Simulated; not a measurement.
# How long does r²SCAN take for C2H5AlBBr?

C2H5AlBBr has 10 atoms, and is taken here as neutral and with spin multiplicity 1. A run at the r²SCAN-D4/def2-SVP level (117 basis functions) took 2.8 s, on 2 threads of an Arm Neoverse V1. Every run below took under ten seconds.

Neighbour distances include: Al–Br 2.25 Å, Al–C 1.97 Å, C–C 1.35 Å, B–C 1.54 Å. Single points, computed with an electronic-structure code. Each one ran with 2 threads of an Arm Neoverse V1.
- r²SCAN-D4 (def2-SVP, 117 functions; no search from other starts): 2.8 s; energy −2920.09664 hartree
- HF (STO-3G, 47 functions): 0.29 s; energy −2885.80116 hartree

No cost ratio is given, since the runs differ in settings.

The r²SCAN-D4/def2-SVP run was launched with `dft run input.yaml --threads 2 --pin off --max-ram 4350MiB --events-out events.jsonl --progress --plain --runs-dir runs`.

Each time is the wall time of a single run on a shared host, where other jobs can slow it. The times of the program are those of a development build of December 2026. Unless noted, its times include a search for a lower state from other starts. The results hold for the settings shown, and need not be converged.
